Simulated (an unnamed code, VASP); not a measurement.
# PBE and r²SCAN for Si16F

The system is a supercell of composition Si16F with a charge of −1 per cell. A relaxation of the atoms at the r²SCAN-D3(BJ) level (17 atoms, 2×2×2 k mesh) needed 3.5 min in the unnamed code, on 2 threads of an Arm Neoverse V1.

Starting cell: 17 atoms, edges of 7.679 Å, angles of 60°, 18.84 Å³ per atom. Relaxation of the atoms, run with the unnamed code. Further output: fields on a grid. Settings: plane waves to 500 eV with PAW (an earlier set); a 2×2×2 k mesh; no spin polarisation. r²SCAN-D3(BJ) took 3.5 min on 2 threads of an Arm Neoverse V1. Result: gap 0.84 eV.

Cell: 17 atoms, edges of 7.679 Å, angles of 60°, 18.84 Å³ per atom. Its atoms' positions may differ from those above. Single point with forces, stress and fields on a grid, run with VASP 6.6.1. Settings: plane waves to 520 eV with PAW (F, Si); a 2×2×2 k mesh; no spin polarisation; PBE.

The r²SCAN-D3(BJ) run was launched with `dft run input.yaml --threads 2 --pin off --max-ram 5120MiB --backend cpu --events-out ev --progress --plain --runs-dir out`.

Times are wall-clock times, each measured once on a host shared with other jobs, which makes it rough. The unnamed code was a development build of December 2026, and later builds may differ in speed. Gaps lie between the cell's highest filled and lowest empty level on the k mesh. The results hold for the settings shown, and need not be converged.
